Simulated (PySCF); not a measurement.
# C8H11F3: results and run times by method

C8H11F3 (SMILES CC12CCC(C1)C2C(F)(F)F) has 22 atoms, and is taken here as neutral and with spin multiplicity 1. An NMR calculation at the ωB97X-D/6-31G* level (176 basis functions) took 41 s in PySCF, on 1 thread of an Arm Neoverse V2. Every run below took under a minute.

Neighbour distances: C–F 1.34 to 1.35 Å, C–C 1.51 to 1.55 Å, C–H 1.09 Å. NMR calculation, computed with PySCF 2.14.0 (with in-house routines). Settings: 6-31G* (176 functions); density fitting. ωB97X-D took 41 s on 1 thread of an Arm Neoverse V2. Result: mean C shielding 149.2 ppm, mean H shielding 30.87 ppm, HOMO–LUMO gap 14.77 eV.

Another geometry was used too. Neighbour distances: C–F 1.34 Å, C–C 1.51 to 1.56 Å, C–H 1.09 Å. NMR calculation, run with PySCF 2.14.0 (with in-house routines). Settings: 6-31G* (176 functions); density fitting. KT2 took 52 s on 1 thread of an Arm Neoverse V2. Result: mean C shielding 144.4 ppm, mean H shielding 30.47 ppm, HOMO–LUMO gap 8.36 eV.

Times are wall-clock times, each measured once on a shared host, where other jobs can slow it. Results belong to these settings; their convergence is not shown here.
